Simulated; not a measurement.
# Timings for BNO2: HF and r²SCAN

BNO2 has 4 atoms, and is taken here as neutral and with spin multiplicity 1. A run at the r²SCAN-D4/def2-SVP level (56 basis functions) finished in 2.8 s, on 1 thread of an Intel Xeon at 2.5 GHz (Skylake/Cascade Lake). Every run below took under ten seconds.

Neighbour distances: N–O 1.16 Å, B–O 1.20 Å. No bond of normal length joins BO and NO, which come within 1.72 Å. Single points, run with an electronic-structure code. Hardware for each run: 1 thread of an Intel Xeon at 2.5 GHz (Skylake/Cascade Lake).
- r²SCAN-D4 (def2-SVP, 56 functions; no search from other starts): 2.8 s; energy −229.58925 hartree
- HF (STO-3G, 20 functions): 0.27 s; energy −225.58775 hartree

No ratio is drawn from the two times, since the runs differ in settings.

The r²SCAN-D4/def2-SVP run was launched with `dft run input.yaml --threads 1 --pin off --max-ram 2610MiB --events-out events.jsonl --progress --plain --runs-dir runs`.

Times are wall-clock times, each measured once on a shared host, where other jobs can slow it. The times of the program are those of a development build of December 2026. Unless noted, its times include a search for a lower state from other starts. The results hold for the settings shown, and need not be converged.
